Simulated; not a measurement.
# What r²SCAN and PBE0 cost for GeH4ClF

GeH4ClF has 7 atoms, and is taken here as neutral and with spin multiplicity 1. A geometry optimisation at the PBE0/def2-SVP level (84 basis functions) finished in 15 s, on 2 threads of an Intel Xeon 6975P-C (Granite Rapids). Every run below took under a minute.

Neighbour distances at the start: Ge–Cl 2.16 Å, Ge–H 1.53 to 1.55 Å, F–H 0.92 Å. No bond of normal length joins GeH3Cl and HF, which come within 1.86 Å. Geometry optimisation, run with an electronic-structure code. Settings: def2-SVP (84 functions). PBE0 took 15 s on 2 threads of an Intel Xeon 6975P-C (Granite Rapids). Result: energy −2638.48125 hartree, dipole 2.03 D.

Neighbour distances at the start: Ge–Cl 2.21 Å, Ge–H 1.53 Å, F–H 0.91 Å. No bond of normal length joins GeH3Cl and HF, which come within 2.63 Å. Geometry optimisation, computed with an electronic-structure code. Settings: def2-SVP (84 functions). r²SCAN-D4 took 8.7 s on 2 threads of an Intel Xeon 6975P-C (Granite Rapids). Result: energy −2638.91481 hartree, dipole 1.89 D.

The PBE0 run was launched with `dft run input.yaml --threads 2 --pin off --max-ram 3072MiB --backend cpu --events-out ev --progress --plain --runs-dir out`.

Times are wall-clock times, each measured once on a shared host, where other jobs can slow it. The times of the program are those of a development build of December 2026. Unless noted, its times include a search for a lower state from other starts. Results belong to these settings; their convergence is not shown here.
